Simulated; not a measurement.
# What PBE and PBE0 cost for C12H27Cu3O3

C12H27Cu3O3 has 45 atoms, and is taken here as neutral and with spin multiplicity 3, which need not be its ground state. A run at the PBE0-D4/def2-TZVP level (762 basis functions) took 17 s, on one NVIDIA H100 GPU and 2 threads of an AMD EPYC 7R13 (Zen 3). Every run below took under five minutes.

Neighbour distances include: Cu–Cu 2.47 Å, Cu–O 1.91 Å, C–O 1.44 Å, C–C 1.53 to 1.54 Å. Single points, run with an electronic-structure code. Settings: def2-TZVP (762 functions); unrestricted; no search from other starts; density fitting. Each run used one NVIDIA H100 GPU and 2 threads of an AMD EPYC 7R13 (Zen 3).

| Method | Energy (hartree) | Wall time | Notes |
| --- | --- | --- | --- |
| PBE-D4 | −5619.54174 | 93 s | started from an earlier run |
| r²SCAN-D4 | −5620.71064 | 34 s | started from an earlier run |
| PBE0-D4 | −5619.57198 | 17 s |  |

No ratio to PBE-D4 is drawn for r²SCAN-D4 or PBE0-D4, because of different settings or a start from an earlier run.

The PBE0-D4 run was launched with `dft run in.yaml --threads 2 --pin off --events-out ev --progress --plain --max-ram 32768MiB --backend cuda --devices 0, --max-vram 18GiB`.

Each time is the wall time of a single run on a host shared with other jobs, which makes it rough. Other jobs may have used the GPU too. The times of the program are those of a development build of December 2026. The results hold for the settings shown, and need not be converged.
